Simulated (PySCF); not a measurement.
# SnH2BrCl at 6 levels of theory: results, times and hardware

SnH2BrCl (SMILES [Cl][SnH2][Br]) has 5 atoms, and is taken here as neutral and with spin multiplicity 1. A run at the CCSD(T)/def2-SVPD level (116 basis functions) finished in 2.5 min in PySCF, on 1 thread of an Intel Xeon at 2.7 GHz. Every run below took under five minutes.

Neighbour distances: Sn–Br 2.46 Å, Sn–Cl 2.32 Å, Sn–H 1.70 Å. Single points, computed with PySCF 2.14.0. Settings: core potential. Each run used 1 thread of an Intel Xeon at 2.7 GHz.

| Method | Basis | Energy (hartree) | Correlation energy (hartree) | HOMO–LUMO gap (eV) | Dipole (D) | Wall time | Notes |
| --- | --- | --- | --- | --- | --- | --- | --- |
| BP86 | def2-SVPD (116 functions) | −3249.91377 | – | 4.67 | 2.37 | 70 s | also forces |
| HF | def2-SVP (86 functions) | −3246.04705 | – | 13.68 | 2.80 | 15 s | also forces |
| B3LYP | def2-SVP (86 functions) | −3249.57998 | – | 6.48 | 2.37 | 45 s | also forces |
| PBE0 | def2-SVP (86 functions) | −3249.02365 | – | 7.06 | 2.49 | 41 s | also forces |
| MP2 | def2-TZVP (147 functions) | −3247.30744 | −0.77384 | – | – | 2.8 min | 18 frozen orbitals; also forces |
| CCSD(T) | def2-SVPD (116 functions) | −3246.59963 | −0.54133 | – | – | 2.5 min | 18 frozen orbitals |

On like hardware and at like settings, PBE0/def2-SVP took about 2.7 times as long as HF/def2-SVP. No ratio to HF/def2-SVP is drawn for MP2/def2-TZVP or CCSD(T)/def2-SVPD, since the runs differ in settings.

The CCSD(T)/def2-SVPD run was launched with `OMP_NUM_THREADS=1 python calc.py`.

Each time is the wall time of a single run on a host shared with other jobs, which makes it rough. The results hold for the settings shown, and need not be converged.
